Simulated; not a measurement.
# What HF and r²SCAN cost for GaPNHF

GaPNHF (SMILES [F][Ga-2]=[N+]=[P-].[H+]) has 5 atoms, and is taken here with a charge of −1 and with spin multiplicity 1. A run at the r²SCAN-D4/def2-SVPD level (113 basis functions) needed 1.9 s, on 2 threads of an Arm Neoverse V1. Every run below took under ten seconds.

Neighbour distances: Ga–F 1.89 Å, Ga–N 2.24 Å, P–N 1.51 Å. No bond of normal length joins GaPNF and H, which come within 2.00 Å. Single points, run with an electronic-structure code. Each one ran with 2 threads of an Arm Neoverse V1.
- r²SCAN-D4 (def2-SVPD, 113 functions; no search from other starts): 1.9 s; energy −2420.83812 hartree
- HF (STO-3G, 38 functions): 0.95 s; energy −2389.78700 hartree

No ratio is drawn from the two times, since the runs differ in settings.

The r²SCAN-D4/def2-SVPD run was launched with `dft run input.yaml --threads 2 --pin off --max-ram 4350MiB --events-out events.jsonl --progress --plain --runs-dir runs`.

Times are wall-clock times, each measured once on a shared host, where other jobs can slow it. The times of the program are those of a development build of December 2026. Unless noted, its times include a search for a lower state from other starts. The results hold for the settings shown, and need not be converged.
